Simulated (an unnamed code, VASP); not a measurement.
# IrBi: results and run times by method

The system is a crystal of composition IrBi. A relaxation of cell and atoms at the r²SCAN level (2 atoms, 12×12×12 k mesh) finished in 17 s in the unnamed code, on 1 thread of an Intel Xeon 6975P-C (Granite Rapids).

Starting cell: 2 atoms, space group Pm-3m, edges of 3.429 Å, angles of 90°, 20.17 Å³ per atom. Relaxation of cell and atoms, computed with the unnamed code. Settings: plane waves to 500 eV with PAW; a 12×12×12 k mesh; no spin polarisation. r²SCAN took 17 s on 1 thread of an Intel Xeon 6975P-C (Granite Rapids). Result: relaxed volume 20.08 Å³/atom, no gap.

Starting cell: 2 atoms, space group Pm-3m, edges of 3.406 Å, angles of 90°, 19.75 Å³ per atom. Relaxation of cell and atoms, computed with VASP 6.6.1. Settings: plane waves to 500 eV with PAW (Bi_d, Ir); a 12×12×12 k mesh; no spin polarisation; PBEsol. Result: relaxed volume 19.74 Å³/atom, no gap.

The r²SCAN run was launched with `dft run input.yaml --threads 1 --pin off --max-ram 2560MiB --backend cpu --events-out ev --progress --plain --runs-dir out`.

Times are wall-clock times, each measured once on a host shared with other jobs, which makes it rough. The unnamed code was a development build of December 2026, and later builds may differ in speed. Results belong to these settings; their convergence is not shown here.
